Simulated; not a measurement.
Timings for Si127Sb: PBEsol and r²SCAN

The system is a supercell of composition Si127Sb with a charge of +2 per cell. A run at the r²SCAN level (128 atoms, 1×1×1 shifted k mesh) took 18 s, on one NVIDIA GB200 GPU and 8 threads of an Arm Neoverse V2. Every run below took under a minute.

Cell: 128 atoms, edges of 15.366 Å, angles of 60°, 20.04 Å³ per atom. Single point with forces, populations and analysis of states, run with an electronic-structure code. Settings: plane waves to 500 eV with PAW; a 1×1×1 shifted k mesh; spin-polarised; symmetry off. r²SCAN took 18 s on one NVIDIA GB200 GPU and 8 threads of an Arm Neoverse V2. Result: gap 0.01 eV, largest force 0.053 eV/Å, net moment 0.35 μB.

Starting cell: 128 atoms, edges of 15.366 Å, angles of 60°, 20.04 Å³ per atom. Its atoms' positions may differ from those above. Relaxation of the atoms, run with an electronic-structure code. Further output: populations. Settings: plane waves to 420 eV with PAW; a 1×1×1 shifted k mesh; spin-polarised; symmetry off. PBEsol took 8.5 s on one NVIDIA GB200 GPU and 8 threads of an Arm Neoverse V2. Result: no gap.

The r²SCAN run was launched with:
    dft run in.yaml --threads 8 --pin off --max-ram 118750MiB --runs-dir r --events-out ev --progress --plain --backend cuda --devices 0, --max-vram 170GiB

Each time is the wall time of a single run on a shared host, where other jobs can slow it. Other jobs may have used the GPU too. The program was a development build of December 2026, and later builds may differ in speed. With spin, its times can include a search for a lower state. Gaps lie between the cell's highest filled and lowest empty level on the k mesh. The 1×1×1 mesh is coarse, and a denser one would cost more. Some runs may not have reached the lowest state. The results hold for the settings shown, and need not be converged.
